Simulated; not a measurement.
# What PBE and r²SCAN cost for Li2Mg

The system is a crystal of composition Li2Mg. A run at the r²SCAN level (6 atoms, 12×12×8 k mesh) finished in 28 s, on 4 threads of an Arm Neoverse V2. Every run below took under a minute.

Cell: 6 atoms, space group P6_3/mmc, edges of 4.949, 4.949 and 5.764 Å, angles of 90°, 90° and 120°, 20.38 Å³ per atom. Single points with forces and stress, run with an electronic-structure code. Settings: no spin polarisation. Each run used 4 threads of an Arm Neoverse V2.

| Method | Basis | k mesh | Gap (eV) | Pressure (GPa) | Wall time | Notes |
| --- | --- | --- | --- | --- | --- | --- |
| PBE | PAW, 420 eV | 6×6×4 | none | 0.0 | 0.73 s |  |
| PBEsol | PAW, 420 eV | 12×12×8 | none | −0.3 | 17 s | also bands on a path, DOS, Bader charges, populations and fields on a grid |
| r²SCAN | PAW, 500 eV | 12×12×8 | none | 0.2 | 28 s | also bands on a path, DOS, Bader charges, populations and fields on a grid |

No ratio to PBE is drawn for r²SCAN, since the runs differ in settings.

The r²SCAN run was launched with `dft run input.yaml --threads 4 --pin off --max-ram 8192MiB --backend cpu --events-out ev --progress --plain --runs-dir out`.

Times are wall-clock times, each measured once on a shared host, where other jobs can slow it. The times of the program are those of a development build of December 2026. The results hold for the settings shown, and need not be converged.
